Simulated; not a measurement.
What PBE and r²SCAN cost for CaGaGe

The system is a crystal of composition CaGaGe. A relaxation of cell and atoms at the r²SCAN level (12 atoms, 12×12×2 k mesh) needed 14 min, on 1 thread of an Arm Neoverse N1.

Starting cell: 12 atoms, space group P6_3/mmc, edges of 4.193, 4.193 and 17.489 Å, angles of 90°, 90° and 120°, 22.19 Å³ per atom. Relaxations of cell and atoms, computed with an electronic-structure code. Settings: a 12×12×2 k mesh; no spin polarisation.

Method  Basis        Relaxed volume (Å³/atom)  Gap (eV)  Wall time  Hardware
PBE     PAW, 420 eV  22.70                     none      5.9 min    1 thread, Arm Neoverse V1
r²SCAN  PAW, 500 eV  22.15                     none      14 min     1 thread, Arm Neoverse N1

No cost ratio is given, since the runs differ in hardware and settings.

The r²SCAN run was launched with:
    dft run input.yaml --threads 1 --pin off --max-ram 2560MiB --backend cpu --events-out ev --progress --plain --runs-dir out

Times are wall-clock times, each measured once on a shared host, where other jobs can slow it. The program was a development build of December 2026, and later builds may differ in speed. The results hold for the settings shown, and need not be converged.
